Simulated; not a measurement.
Li2Br2: results and run times by method

Li2Br2 has 4 atoms, and is taken here with a charge of +1 and with spin multiplicity 2. A run at the CCSD(T)/def2-TZVPP level (134 basis functions) took 2.5 min, on 2 threads of an Arm Neoverse V1, building on an earlier run. Every run below took under five minutes.

Neighbour distances: Li–Br 2.35 Å, Li–Li 2.67 Å. Single points, run with an electronic-structure code. Settings: unrestricted; no search from other starts; started from an earlier run. Hardware for each run: 2 threads of an Arm Neoverse V1.

Method     Basis                       Energy (hartree)  Correlation energy (hartree)  Wall time  Notes
PBE-D4     def2-TZVP (124 functions)   −5162.41461       –                             3.4 s
revPBE-D4  def2-TZVP (124 functions)   −5162.79413       –                             3.3 s
r²SCAN-D4  def2-TZVP (124 functions)   −5163.19206       –                             8.0 s
HF         def2-TZVP (124 functions)   −5159.63119       –                             3.4 s
B3LYP-D4   def2-TZVP (124 functions)   −5163.30531       –                             4.8 s
BHLYP-D4   def2-TZVP (124 functions)   −5163.20969       –                             8.5 s
ωB97X-V    def2-TZVP (124 functions)   −5162.72819       –                             28 s
CCSD(T)    def2-TZVPP (134 functions)  −5160.27540       −0.64224                      2.5 min    18 frozen orbitals

No ratio to PBE-D4/def2-TZVP is drawn for the higher levels, because of different settings or a start from an earlier run.

The CCSD(T)/def2-TZVPP run was launched with:
    dft run in.yaml --threads 2 --pin off --events-out ev --progress --plain --max-ram 4352MiB

Each time is the wall time of a single run on a shared host, where other jobs can slow it. The times of the program are those of a development build of December 2026. The results hold for the settings shown, and need not be converged.
